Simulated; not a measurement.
# Timings for C8H18As2N2Ni: PBE, PBE0 and more

C8H18As2N2Ni has 31 atoms, and is taken here with a charge of +1 and with spin multiplicity 2. A run at the PBE0-D4/def2-SVP level (325 basis functions) needed 2.5 min, on 4 threads of an Arm Neoverse V1. Every run below took under five minutes.

Neighbour distances include: Ni–As 2.26 Å, C–As 1.95 Å, Ni–C 1.84 Å, C–N 1.18 Å. Single points, computed with an electronic-structure code. Settings: def2-SVP (325 functions); unrestricted; no search from other starts. Hardware for each run: 4 threads of an Arm Neoverse V1.

| Method | Energy (hartree) | Wall time | Notes |
| --- | --- | --- | --- |
| PBE-D4 | −6402.55790 | 1.8 min | started from an earlier run |
| r²SCAN-D4 | −6403.73039 | 3.6 min | started from an earlier run |
| PBE0-D4 | −6402.71402 | 2.5 min |  |

No ratio to PBE-D4 is drawn for r²SCAN-D4 or PBE0-D4, because of different settings or a start from an earlier run.

The PBE0-D4 run was launched with `dft run in.yaml --threads 4 --pin off --events-out ev --progress --plain --max-ram 9574MiB`.

Times are wall-clock times, each measured once on a shared host, where other jobs can slow it. The program was a development build of December 2026, and later builds may differ in speed. Results belong to these settings; their convergence is not shown here.
